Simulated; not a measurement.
# What PBE and CCSD(T) cost for C8H24Si3

C8H24Si3 (SMILES C[Si](C)(C)[Si](C)(C)[Si](C)(C)C) has 35 atoms, and is taken here as neutral and with spin multiplicity 1. A run at the CCSD(T)/def2-SVP level (286 basis functions) needed 19 s, on one NVIDIA H100 GPU and 2 threads of an AMD EPYC 7R13 (Zen 3), building on an earlier run. Every run below took under five minutes.

Neighbour distances: Si–Si 2.36 Å, Si–C 1.90 to 1.91 Å, C–H 1.11 Å. Single points, run with an electronic-structure code. Settings: no search from other starts.

| Method | Basis | Energy (hartree) | Correlation energy (hartree) | HOMO–LUMO gap (eV) | Dipole (D) | Wall time | Hardware | Notes |
| --- | --- | --- | --- | --- | --- | --- | --- | --- |
| PBE-D4 | def2-TZVP (503 functions) | −1187.13867 | – | 5.07 | 0.01 | 36 s | 6 threads, Intel Xeon at 2.5 GHz | started from an earlier run; also forces |
| r²SCAN-D4 | def2-TZVP (503 functions) | −1187.75310 | – | 5.56 | 0.01 | 53 s | 6 threads, Intel Xeon at 2.5 GHz | started from an earlier run; also forces |
| HF | 6-31G (159 functions) | −1183.51428 | – | 13.15 | – | 7.0 s | 1 × NVIDIA H100 + 2 threads, AMD EPYC 7R13 (Zen 3) |  |
| B3LYP-D4 | 6-31G (159 functions) | −1187.79849 | – | 7.37 | – | 6.5 s | 1 × NVIDIA H100 + 2 threads, AMD EPYC 7R13 (Zen 3) |  |
| PBE0-D4 | def2-TZVP (503 functions) | −1187.29013 | – | 6.90 | – | 61 s | 6 threads, Intel Xeon at 2.5 GHz | started from an earlier run |
| PBE-QIDH | def2-TZVP (503 functions) | −1186.93806 | – | – | – | 8.5 s | 1 × NVIDIA H100 + 2 threads, AMD EPYC 7R13 (Zen 3) | 23 frozen orbitals; density fitting; started from an earlier run |
| MP2 | def2-TZVP (503 functions) | −1185.68462 | −1.74394 | – | – | 6.0 s | 1 × NVIDIA H100 + 2 threads, AMD EPYC 7R13 (Zen 3) | 23 frozen orbitals; started from an earlier run |
| RPA@PBE | def2-TZVP (503 functions) | −1186.83652 | −3.01406 | – | – | 11 s | 1 × NVIDIA H100 + 2 threads, AMD EPYC 7R13 (Zen 3) | 23 frozen orbitals; started from an earlier run |
| CCSD(T) | def2-SVP (286 functions) | −1184.98075 | −1.68318 | – | – | 19 s | 1 × NVIDIA H100 + 2 threads, AMD EPYC 7R13 (Zen 3) | 23 frozen orbitals; started from an earlier run |

No ratio to PBE-D4/def2-TZVP is drawn for the higher levels, because of different hardware or settings or a start from an earlier run.

The CCSD(T)/def2-SVP run was launched with `dft run in.yaml --threads 2 --pin off --events-out ev --progress --plain --max-ram 32768MiB --backend cuda --devices 0, --max-vram 18GiB`.

Times are wall-clock times, each measured once on a shared host, where other jobs can slow it. Other jobs may have used the GPU too. The times of the program are those of a development build of December 2026. The results hold for the settings shown, and need not be converged.
